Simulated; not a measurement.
PaHoO4: results and run times by method

The system is a crystal of composition PaHoO4. A run at the r²SCAN level (6 atoms, 4×4×4 k mesh) took 28 s, on 8 threads of an Arm Neoverse V1.

Cell: 6 atoms, space group P4/mmm, edges of 3.807, 3.807 and 5.391 Å, angles of 90°, 13.02 Å³ per atom. Single points with forces, stress, DOS, populations and fields on a grid, run with an electronic-structure code. Settings: a 4×4×4 k mesh; no spin polarisation. Each run used 8 threads of an Arm Neoverse V1.

Method  Basis        Gap (eV)  Pressure (GPa)  Largest force (eV/Å)  Wall time
PBE     PAW, 420 eV  none      −0.8            0.018                 2.8 s
r²SCAN  PAW, 500 eV  none      −4.1            0.140                 28 s

No ratio is drawn from the two times, since the runs differ in settings.

The r²SCAN run was launched with:
    dft run input.yaml --threads 8 --pin off --max-ram 12288MiB --backend cpu --events-out ev --progress --plain --runs-dir out

Each time is the wall time of a single run on a shared host, where other jobs can slow it. The times of the program are those of a development build of December 2026. The results hold for the settings shown, and need not be converged.
